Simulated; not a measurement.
# Timings for C4H7AlO: MP2 and CCSD(T)

C4H7AlO (SMILES C#[C][Al]([CH3])[CH2]O) has 13 atoms, and is taken here as neutral and with spin multiplicity 1. A run at the CCSD(T)/def2-SVP level (123 basis functions) finished in 23 s, on 2 threads of an Arm Neoverse V2. Every run below took under a minute.

Neighbour distances include: Al–C 1.92 to 1.98 Å, C–O 1.42 Å, C–C 1.22 Å, O–H 0.96 Å. Single points, run with an electronic-structure code. Hardware for each run: 2 threads of an Arm Neoverse V2.
- MP2 (def2-TZVPP, 295 functions; 10 frozen orbitals): 11 s; energy −473.33387 hartree, correlation energy −0.96495 hartree
- CCSD(T) (def2-SVP, 123 functions; 10 frozen orbitals): 23 s; energy −472.87288 hartree, correlation energy −0.85851 hartree

No ratio is drawn from the two times, since the runs differ in settings.

The CCSD(T)/def2-SVP run was launched with `dft run input.yaml --threads 2 --pin off --max-ram 5220MiB --events-out events.jsonl --progress --plain --runs-dir runs`.

Times are wall-clock times, each measured once on a shared host, where other jobs can slow it. The times of the program are those of a development build of December 2026. Unless noted, its times include a search for a lower state from other starts. The results hold for the settings shown, and need not be converged.
